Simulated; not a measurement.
B4Si60 at 2 levels of theory: results, times and hardware

The system is a supercell of composition B4Si60. A relaxation of the atoms and part of the cell at the r²SCAN level (64 atoms, 2×2×2 shifted k mesh) took 3.5 min, on 8 threads of an Intel Xeon Platinum 8375C (Ice Lake).

Starting cell: 64 atoms, edges of 10.888 Å, angles of 90°, 20.17 Å³ per atom. Relaxation of the atoms and part of the cell, run with an electronic-structure code. Settings: plane waves to 500 eV with PAW; a 2×2×2 shifted k mesh; no spin polarisation. r²SCAN took 3.5 min on 8 threads of an Intel Xeon Platinum 8375C (Ice Lake). Result: relaxed volume 19.06 Å³/atom, gap 0.50 eV.

Another structure of this composition, at the start: 64 atoms, edges of 10.804 Å, angles of 90°, 19.70 Å³ per atom. Relaxation of the atoms and part of the cell, computed with an electronic-structure code. Settings: plane waves to 420 eV with PAW; a 2×2×2 shifted k mesh; no spin polarisation. LDA took 2.1 min on 8 threads of an Intel Xeon Platinum 8375C (Ice Lake). Result: relaxed volume 18.58 Å³/atom, gap 0.46 eV.

The r²SCAN run was launched with:
    dft run input.yaml --threads 8 --pin off --max-ram 20480MiB --backend cpu --events-out ev --progress --plain --runs-dir out

Times are wall-clock times, each measured once on a shared host, where other jobs can slow it. The program was a development build of December 2026, and later builds may differ in speed. Gaps lie between the cell's highest filled and lowest empty level on the k mesh. Results belong to these settings; their convergence is not shown here.
